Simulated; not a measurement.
# Timings for GaSiPH2F2: HF and r²SCAN

GaSiPH2F2 has 7 atoms, and is taken here as neutral and with spin multiplicity 1. A run at the r²SCAN-D4/def2-SVP level (106 basis functions) needed 1.3 s, on 2 threads of an Intel Xeon 6975P-C (Granite Rapids). Every run below took under ten seconds.

Neighbour distances: Ga–F 1.83 Å, Si–P 2.30 Å, Si–F 1.64 Å, P–H 1.39 to 1.40 Å. No bond of normal length joins GaF and SiPH2F, which come within 2.92 Å. Single points, run with an electronic-structure code. Hardware for each run: 2 threads of an Intel Xeon 6975P-C (Granite Rapids).

| Method | Basis | Energy (hartree) | HOMO–LUMO gap (eV) | Wall time | Notes |
| --- | --- | --- | --- | --- | --- |
| r²SCAN-D4 | def2-SVP (106 functions) | −2755.89071 | 2.10 | 1.3 s | no search from other starts |
| HF | STO-3G (48 functions) | −2720.53445 | – | 0.84 s |  |

No cost ratio is given, since the runs differ in settings.

The r²SCAN-D4/def2-SVP run was launched with `dft run input.yaml --threads 2 --pin off --max-ram 4350MiB --events-out events.jsonl --progress --plain --runs-dir runs`.

Times are wall-clock times, each measured once on a host shared with other jobs, which makes it rough. The times of the program are those of a development build of December 2026. Unless noted, its times include a search for a lower state from other starts. Results belong to these settings; their convergence is not shown here.
